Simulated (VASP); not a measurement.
# How long does HSE06 take for Si8C7?

The system is a periodic cell of composition Si8C7. A run at the HSE06 level (15 atoms, 1×1×1 k mesh) needed 2.2 min in VASP, with 1 MPI rank on an Intel Xeon Platinum 8488C (Sapphire Rapids). Every run below took under five minutes.

Cell: 15 atoms, edges of 8.720, 4.360 and 4.360 Å, angles of 90°, 11.05 Å³ per atom. Single points with forces and stress, run with VASP 6.6.1. Settings: plane waves to 520 eV with PAW (C, Si); a 1×1×1 k mesh; no spin polarisation.
- PBE: 43 s with 1 MPI rank on an Intel Xeon 6975P-C (Granite Rapids); no gap, pressure 2.7 GPa, largest force 2.418 eV/Å
- HSE06 (PRECFOCK = Fast): 2.2 min with 1 MPI rank on an Intel Xeon Platinum 8488C (Sapphire Rapids); pressure −1.5 GPa, largest force 2.781 eV/Å
- PBE0 (PRECFOCK = Fast): 61 s with 1 MPI rank on an Intel Xeon Platinum 8488C (Sapphire Rapids); pressure −1.8 GPa, largest force 2.790 eV/Å

No ratio to PBE is drawn for HSE06 or PBE0, since the runs differ in hardware and settings. The forces show that the atoms are well away from equilibrium. The times of HSE06 and PBE0 include a first step with PBE, which took 20 s and 20 s. A busy host probably lengthened the run of PBE0.

Each step of the HSE06 run was launched with `mpirun -np 1 vasp_gam > vasp.out`.

Each time is the wall time of a single run on a host shared with other jobs, which makes it rough. The 1×1×1 mesh is coarse, and a denser one would cost more. The results hold for the settings shown, and need not be converged.
